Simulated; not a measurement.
# How long does CCSD(T) take for Sn3Si2?

Sn3Si2 has 5 atoms, and is taken here as neutral and with spin multiplicity 1. A run at the CCSD(T)/def2-SVP level (114 basis functions) needed 19 s, on 4 threads of an Arm Neoverse V2, building on an earlier run. Every run below took under a minute.

Neighbour distances: Sn–Sn 3.19 to 3.47 Å, Sn–Si 2.52 to 2.78 Å, Si–Si 2.33 Å. Single points, run with an electronic-structure code. Settings: no search from other starts; core potential; started from an earlier run. Each one ran with 4 threads of an Arm Neoverse V2.

| Method | Basis | Energy (hartree) | Correlation energy (hartree) | HOMO–LUMO gap (eV) | Dipole (D) | Wall time | Notes |
| --- | --- | --- | --- | --- | --- | --- | --- |
| PBE-D4 | def2-TZVP (224 functions) | −1221.71118 | – | 0.33 | 1.47 | 3.3 s | also forces |
| r²SCAN-D4 | def2-TZVP (224 functions) | −1222.16636 | – | 0.51 | – | 7.0 s |  |
| CAM-B3LYP-D4 | def2-TZVP (224 functions) | −1221.90110 | – | 3.55 | – | 7.0 s |  |
| HSE06-D4 | def2-TZVP (224 functions) | −1221.75130 | – | 0.96 | – | 6.0 s |  |
| PBE0-D4 | def2-TZVP (224 functions) | −1221.76663 | – | 1.68 | – | 5.5 s |  |
| CCSD(T) | def2-SVP (114 functions) | −1218.26493 | −0.53910 | – | – | 19 s | 22 frozen orbitals |

No ratio to PBE-D4/def2-TZVP is drawn for the higher levels, since the runs differ in settings.

The CCSD(T)/def2-SVP run was launched with `dft run in.yaml --threads 4 --pin off --events-out ev --progress --plain --max-ram 4787MiB`.

Times are wall-clock times, each measured once on a shared host, where other jobs can slow it. The times of the program are those of a development build of December 2026. The results hold for the settings shown, and need not be converged.
